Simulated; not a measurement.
# CoTe at 2 levels of theory: results, times and hardware

The system is a crystal of composition CoTe. A run at the r²SCAN level (4 atoms, 6×6×4 k mesh) finished in 2.3 min, on 1 thread of an Intel Xeon at 2.5 GHz (Skylake/Cascade Lake).

Starting cell: 4 atoms, space group P6_3mc, edges of 4.063, 4.063 and 6.367 Å, angles of 90°, 90° and 120°, 22.75 Å³ per atom. Relaxation of cell and atoms, run with an electronic-structure code. Settings: plane waves to 420 eV with PAW; a 12×12×8 k mesh; no spin polarisation. PBE took 2.2 min on 1 thread of an AMD EPYC 7R43 (Zen 3). Result: relaxed volume 22.84 Å³/atom, no gap.

Another cell: 4 atoms, space group P6_3mc, edges of 3.944, 3.944 and 6.444 Å, angles of 90°, 90° and 120°, 21.70 Å³ per atom. Single point with forces, stress and populations, computed with an electronic-structure code. Settings: plane waves to 500 eV with PAW; a 6×6×4 k mesh; spin-polarised. r²SCAN took 2.3 min on 1 thread of an Intel Xeon at 2.5 GHz (Skylake/Cascade Lake). Result: no gap, pressure 10.2 GPa, largest force 0.638 eV/Å, net moment 3.50 μB.

The forces show that the atoms are well away from equilibrium.

The r²SCAN run was launched with `dft run input.yaml --threads 1 --pin off --max-ram 2560MiB --backend cpu --events-out ev --progress --plain --runs-dir out`.

Times are wall-clock times, each measured once on a shared host, where other jobs can slow it. The times of the program are those of a development build of December 2026. Some runs may not have reached the lowest state. Results belong to these settings; their convergence is not shown here.
